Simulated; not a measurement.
# C6H8S at 2 levels of theory: results, times and hardware

C6H8S (SMILES S=C=CC1CCC1) has 15 atoms, and is taken here as neutral and with spin multiplicity 1. A run at the r²SCAN-D4/def2-SVP level (142 basis functions) needed 2.2 s, on 4 threads of an Arm Neoverse V1. Every run below took under ten seconds.

Neighbour distances: C–S 1.56 Å, C–C 1.30 to 1.54 Å, C–H 1.08 to 1.09 Å. Single points, computed with an electronic-structure code. Hardware for each run: 4 threads of an Arm Neoverse V1.

| Method | Basis | Energy (hartree) | Wall time | Notes |
| --- | --- | --- | --- | --- |
| r²SCAN-D4 | def2-SVP (142 functions) | −631.10710 | 2.2 s | no search from other starts |
| HF | STO-3G (47 functions) | −622.18158 | 0.20 s |  |

No ratio is drawn from the two times, since the runs differ in settings.

The r²SCAN-D4/def2-SVP run was launched with `dft run input.yaml --threads 4 --pin off --max-ram 7830MiB --events-out events.jsonl --progress --plain --runs-dir runs`.

Times are wall-clock times, each measured once on a shared host, where other jobs can slow it. The times of the program are those of a development build of December 2026. Unless noted, its times include a search for a lower state from other starts. The results hold for the settings shown, and need not be converged.
